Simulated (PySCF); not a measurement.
# C4H6AlClO2 at 2 levels of theory: results, times and hardware

C4H6AlClO2 has 14 atoms, and is taken here as neutral and with spin multiplicity 1. An NMR calculation at the PBE0/pcSseg-1 level (180 basis functions) needed 50 s in PySCF, on 1 thread of an Arm Neoverse N1.

Neighbour distances include: C–Cl 1.74 Å, Al–O 1.75 to 1.85 Å, C–O 1.23 to 1.31 Å, C–C 1.41 to 1.65 Å. NMR calculation with field gradients, computed with PySCF 2.14.0 (with in-house routines). Settings: pcSseg-1 (180 functions); density fitting. PBE0 took 50 s on 1 thread of an Arm Neoverse N1. Result: mean C shielding 93.6 ppm, mean H shielding 28.15 ppm, HOMO–LUMO gap 5.11 eV.

Neighbour distances include: C–Cl 1.74 Å, Al–O 1.75 to 1.85 Å, C–O 1.23 to 1.31 Å, C–C 1.41 to 1.65 Å. NMR calculation, computed with PySCF 2.14.0 (with in-house routines). Settings: pcSseg-1 (180 functions); density fitting. CAM-B3LYP took 26 s on 1 thread of an Arm Neoverse V2. Result: mean C shielding 90.2 ppm, mean H shielding 28.31 ppm, HOMO–LUMO gap 7.54 eV.

Times are wall-clock times, each measured once on a host shared with other jobs, which makes it rough. The results hold for the settings shown, and need not be converged.
